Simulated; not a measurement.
C2H7BO2Si at 2 levels of theory: results, times and hardware

C2H7BO2Si (SMILES OC1BC1(O)[SiH3]) has 13 atoms, and is taken here as neutral and with spin multiplicity 1. A geometry optimisation at the PBE0-D4/STO-3G level (41 basis functions) took 2.3 min, on 1 thread of an Arm Neoverse V2. Every run below took under five minutes.

Neighbour distances at the start include: Si–C 1.92 Å, C–O 1.40 to 1.43 Å, C–C 1.44 Å, B–C 1.51 to 1.61 Å. Geometry optimisations, computed with an electronic-structure code.

Method   Basis                     Energy (hartree)  Dipole (D)  Wall time  Hardware                    Notes
PBE-D4   def2-SVP (123 functions)  −544.39833        1.24        30 s       4 threads, Arm Neoverse V1
PBE0-D4  STO-3G (41 functions)     −538.09598        2.23        2.3 min    1 thread, Arm Neoverse V2   unrestricted

No cost ratio is given, since the runs differ in hardware and settings.

The PBE0-D4/STO-3G run was launched with:
    dft run input.yaml --threads 1 --pin off --max-ram 2048MiB --backend cpu --events-out ev --progress --plain --runs-dir out

Times are wall-clock times, each measured once on a host shared with other jobs, which makes it rough. The program was a development build of December 2026, and later builds may differ in speed. Unless noted, its times include a search for a lower state from other starts. Results belong to these settings; their convergence is not shown here.
